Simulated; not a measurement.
# Timings for CH2CuTe: MP2 and CCSD(T)

CH2CuTe (SMILES [CH]=[Te+][CuH-]) has 5 atoms, and is taken here as neutral and with spin multiplicity 2. A run at the CCSD(T)/def2-SVP level (81 basis functions) took 99 s, on 1 thread of an Intel Xeon 6975P-C (Granite Rapids).

Neighbour distances: Cu–Te 2.51 Å, C–Te 1.93 Å, Cu–H 1.52 Å, C–H 1.10 Å. Single points, run with an electronic-structure code. Settings: unrestricted; core potential. Hardware for each run: 1 thread of an Intel Xeon 6975P-C (Granite Rapids).
- MP2 (def2-TZVPP, 173 functions; 10 frozen orbitals): 1.8 min; energy −1946.20685 hartree, correlation energy −1.32106 hartree
- CCSD(T) (def2-SVP, 81 functions; 10 frozen orbitals): 99 s; energy −1945.15173 hartree, correlation energy −0.56421 hartree

No ratio is drawn from the two times, since the runs differ in settings. ⟨S²⟩ of the unrestricted determinant reaches 1.80, against 0.75 for a pure spin state. The T1 diagnostic reaches 0.054, so coupled cluster is less dependable here than usual.

The CCSD(T)/def2-SVP run was launched with `dft run input.yaml --threads 1 --pin off --max-ram 2610MiB --events-out events.jsonl --progress --plain --runs-dir runs`.

Times are wall-clock times, each measured once on a shared host, where other jobs can slow it. The times of the program are those of a development build of December 2026. Unless noted, its times include a search for a lower state from other starts. The results hold for the settings shown, and need not be converged.
